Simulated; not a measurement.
# MgSe2: results and run times by method

MgSe2 has 3 atoms, and is taken here with a charge of +1 and with spin multiplicity 2. A run at the CCSD(T)/def2-TZVPP level (128 basis functions) needed 22 s, on 4 threads of an Arm Neoverse V2, building on an earlier run. Every run below took under a minute.

Neighbour distances: Se–Se 2.58 Å, Mg–Se 2.38 Å. Single points, run with an electronic-structure code. Settings: unrestricted. Each run used 4 threads of an Arm Neoverse V2.

| Method | Basis | Energy (hartree) | Correlation energy (hartree) | Wall time | Notes |
| --- | --- | --- | --- | --- | --- |
| PBE-D4 | def2-TZVP (128 functions) | −5002.12506 | – | 1.4 s | no search from other starts; started from an earlier run |
| r²SCAN-D4 | def2-TZVP (128 functions) | −5002.91234 | – | 3.5 s | no search from other starts; started from an earlier run |
| PBE0-D4 | def2-TZVP (128 functions) | −5002.28652 | – | 2.9 s |  |
| CCSD(T) | def2-TZVPP (128 functions) | −4999.82435 | −0.73399 | 22 s | 19 frozen orbitals; no search from other starts; started from an earlier run |

No ratio to PBE-D4/def2-TZVP is drawn for r²SCAN-D4/def2-TZVP, PBE0-D4/def2-TZVP or CCSD(T)/def2-TZVPP, because of different settings or a start from an earlier run.

The CCSD(T)/def2-TZVPP run was launched with `dft run in.yaml --threads 4 --pin off --events-out ev --progress --plain --max-ram 3916MiB`.

Times are wall-clock times, each measured once on a shared host, where other jobs can slow it. The program was a development build of December 2026, and later builds may differ in speed. Unless noted, its times include a search for a lower state from other starts. Results belong to these settings; their convergence is not shown here.
